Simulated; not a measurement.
The cost of calculations on Si3HCl

Si3HCl (SMILES Cl[Si]1=[Si]=[SiH]1) has 5 atoms, and is taken here as neutral and with spin multiplicity 3, which need not be its ground state. A run at the PBE0/def2-TZVPD level (184 basis functions) finished in 81 s, on 1 thread of an AMD EPYC (Zen 3).

Neighbour distances: Si–Cl 2.06 Å, Si–Si 2.12 to 2.33 Å, Si–H 1.50 Å. Single point, run with an electronic-structure code. Settings: def2-TZVPD (184 functions); unrestricted. PBE0 took 81 s on 1 thread of an AMD EPYC (Zen 3). Result: energy −1328.70038 hartree.

Another geometry was used too. Neighbour distances: Si–Cl 2.06 Å, Si–Si 2.13 to 2.33 Å, Si–H 1.50 Å. Single point, run with an electronic-structure code. Settings: def2-SVP (77 functions); unrestricted; no search from other starts. r²SCAN-D4 took 11 s on 1 thread of an AMD EPYC (Zen 3). Result: energy −1328.65191 hartree.

The PBE0/def2-TZVPD run was launched with:
    dft run input.yaml --threads 1 --pin off --max-ram 2610MiB --events-out events.jsonl --progress --plain --runs-dir runs

Times are wall-clock times, each measured once on a shared host, where other jobs can slow it. The times of the program are those of a development build of December 2026. Unless noted, its times include a search for a lower state from other starts. Results belong to these settings; their convergence is not shown here.
